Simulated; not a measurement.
Ge2NH at 11 levels of theory: results, times and hardware

Ge2NH has 4 atoms, and is taken here as neutral and with spin multiplicity 3, which need not be its ground state. A run at the CCSDT(Q)/cc-pVDZ level (73 basis functions) finished in 3.5 min, on 1 thread of an Arm Neoverse V2. Every run below took under five minutes.

Neighbour distances: Ge–Ge 2.33 Å, Ge–N 1.70 Å, N–H 1.02 Å. Single points, run with an electronic-structure code. Each one ran with 1 thread of an Arm Neoverse V2.

Method    Basis                   Energy (hartree)  Correlation energy (hartree)  Dipole (D)  Wall time  Notes
PBE       cc-pVDZ (73 functions)  −4208.54503       –                             –           3.3 s      unrestricted
r²SCAN    cc-pVDZ (73 functions)  −4209.17743       –                             1.44        11 s       unrestricted; also forces
HF        cc-pVDZ (73 functions)  −4205.62962       –                             –           14 s       unrestricted
B3LYP     cc-pVDZ (73 functions)  −4209.31647       –                             –           4.9 s      unrestricted
HSE06     cc-pVDZ (73 functions)  −4208.63800       –                             –           5.5 s      unrestricted
r²SCAN0   cc-pVDZ (73 functions)  −4209.12429       –                             –           12 s       unrestricted
B2PLYP    cc-pVDZ (73 functions)  −4208.33991       –                             –           15 s       29 frozen orbitals; unrestricted
RPA@PBE   cc-pVDZ (73 functions)  −4206.09969       −0.52722                      –           4.5 s      29 frozen orbitals; unrestricted
CCSD(T)   cc-pVDZ (73 functions)  −4205.97790       −0.35849                      –           52 s       29 frozen orbitals; restricted open-shell; also forces
CCSDT     STO-3G (42 functions)   −4157.84569       −0.17964                      –           0.84 s     29 frozen orbitals; restricted open-shell; no search from other starts
CCSDT(Q)  cc-pVDZ (73 functions)  −4205.98189       −0.35227                      –           3.5 min    29 frozen orbitals; unrestricted

No ratio to PBE/cc-pVDZ is drawn for the higher levels, because of different settings or searches for a lower state. ⟨S²⟩ of the unrestricted determinant reaches 2.29, against 2.00 for a pure spin state. The T1 diagnostic reaches 0.069, so coupled cluster is less dependable here than usual.

The CCSDT(Q)/cc-pVDZ run was launched with:
    dft run in.yaml --threads 1 --pin off --events-out ev --progress --plain --max-ram 2393MiB

Each time is the wall time of a single run on a shared host, where other jobs can slow it. The program was a development build of December 2026, and later builds may differ in speed. Unless noted, its times include a search for a lower state from other starts. Results belong to these settings; their convergence is not shown here.
